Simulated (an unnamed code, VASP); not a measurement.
# What r²SCAN and HSE06 cost for W15MoS32

The system is a slab of composition W15MoS32. A run at the HSE06 level (48 atoms, 1×1×1 k mesh) took 6.8 min in the unnamed code, on 7 threads of an Arm Neoverse V2. Every run below took under ten minutes.

Cell: 48 atoms, edges of 12.581, 12.581 and 18.000 Å, angles of 90°, 90° and 120°. Single points with forces, populations and analysis of states, computed with the unnamed code. Settings: a 1×1×1 k mesh; no spin polarisation. Hardware for each run: 7 threads of an Arm Neoverse V2.

| Method | Basis | Gap (eV) | Largest force (eV/Å) | Wall time |
| --- | --- | --- | --- | --- |
| r²SCAN | PAW, 500 eV | 2.47 | 0.145 | 63 s |
| HSE06 | PAW, 420 eV | 2.94 | 0.121 | 6.8 min |

No cost ratio is given, since the runs differ in settings.

The cell is the same as above. Single point with forces and stress, run with VASP 6.6.1. Settings: plane waves to 440 eV with PAW (Mo_sv, S, W_sv); a 1×1×1 k mesh; no spin polarisation. r²SCAN result: gap 2.48 eV, largest force 0.159 eV/Å.

Each step of the r²SCAN (VASP) run was launched with `mpirun -np 1 vasp_gam > vasp.out`.

Each time is the wall time of a single run on a host shared with other jobs, which makes it rough. The times of the unnamed code are those of a development build of December 2026. Gaps lie between the cell's highest filled and lowest empty level on the k mesh. Results belong to these settings; their convergence is not shown here.
